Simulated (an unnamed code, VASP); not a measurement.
LiB6Si: results and run times by method

The system is a periodic cell of composition LiB6Si. A run at the r²SCAN level (32 atoms, 6×6×4 k mesh) took 3.1 min in the unnamed code, on 1 thread of an Arm Neoverse V2.

Cell: 32 atoms, space group Cmce, edges of 6.278, 6.278 and 8.414 Å, angles of 90°, 90° and 121.9°, 8.80 Å³ per atom. Single points with forces, stress, populations and field gradients, run with the unnamed code. Settings: a 6×6×4 k mesh; no spin polarisation. Hardware for each run: 1 thread of an Arm Neoverse V2.

Method  Basis        Gap (eV)  Pressure (GPa)  Largest force (eV/Å)  Wall time  Notes
PBE     PAW, 420 eV  1.75      0.9             0.073                 97 s
r²SCAN  PAW, 500 eV  1.93      0.0             0.036                 3.1 min    also fields on a grid

No cost ratio is given, since the runs differ in settings.

The cell is the same as above. Single point with forces, stress and field gradients, computed with VASP 6.6.1. Settings: plane waves to 720 eV with PAW (B, Li_sv, Si); a 6×6×4 k mesh; no spin polarisation. r²SCAN result: gap 1.92 eV, pressure 0.0 GPa, largest force 0.045 eV/Å.

The r²SCAN (unnamed code) run was launched with:
    dft run input.yaml --threads 1 --pin off --max-ram 2560MiB --backend cpu --events-out ev --progress --plain --runs-dir out

Times are wall-clock times, each measured once on a shared host, where other jobs can slow it. The times of the unnamed code are those of a development build of December 2026. Gaps are read on the k mesh, which can miss the band edges. The results hold for the settings shown, and need not be converged.
